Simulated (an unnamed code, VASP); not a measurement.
# How long does B3LYP take for CrC?

The system is a crystal of composition CrC. A relaxation of cell and atoms at the B3LYP level (2 atoms, 5×5×5 k mesh) needed 24 min in VASP, with 1 MPI rank on an Intel Xeon.

Cell: 2 atoms, space group Pm-3m, edges of 2.519 Å, angles of 90°, 7.99 Å³ per atom. Single points with forces and stress, run with the unnamed code. Settings: spin-polarised.

| Method | Basis | k mesh | Gap (eV) | Pressure (GPa) | Net moment (μB) | Notes |
| --- | --- | --- | --- | --- | --- | --- |
| PBE | PAW, 420 eV | 10×10×10 | none | 0.2 | 0.00 |  |
| r²SCAN | PAW, 500 eV | 10×10×10 | none | −4.3 | 0.00 | also bands on a path |
| PBEsol0 | PAW, 420 eV | 5×5×5 | none | −23.7 | 0.03 |  |

No ratio to PBE is drawn for r²SCAN or PBEsol0, since the runs differ in hardware and settings.

The starting cell is the same as above. Relaxations of cell and atoms, computed with VASP 6.6.1. Further output: populations. Settings: plane waves to 600 eV with PAW (C, Cr_pv); spin-polarised.

| Method | k mesh | Relaxed volume (Å³/atom) | Gap (eV) | Net moment (μB) | Wall time | Hardware |
| --- | --- | --- | --- | --- | --- | --- |
| PBEsol-D4 | 10×10×10 | 7.67 | none | 0.00 | 44 s | 1 MPI rank, Intel Xeon Platinum 8488C (Sapphire Rapids) |
| B3LYP | 5×5×5 | 7.95 | none | 0.03 | 24 min | 1 MPI rank, Intel Xeon |

No cost ratio is given, since the runs differ in hardware and settings. The time of B3LYP includes a first relaxation with PBE, which took 15 s.

Each step of the B3LYP run was launched with `mpirun -np 1 vasp_std > vasp.out`.

Times are wall-clock times, each measured once on a shared host, where other jobs can slow it. The 5×5×5 mesh is coarse, and a denser one would cost more. Some runs may not have reached the lowest state. The results hold for the settings shown, and need not be converged.
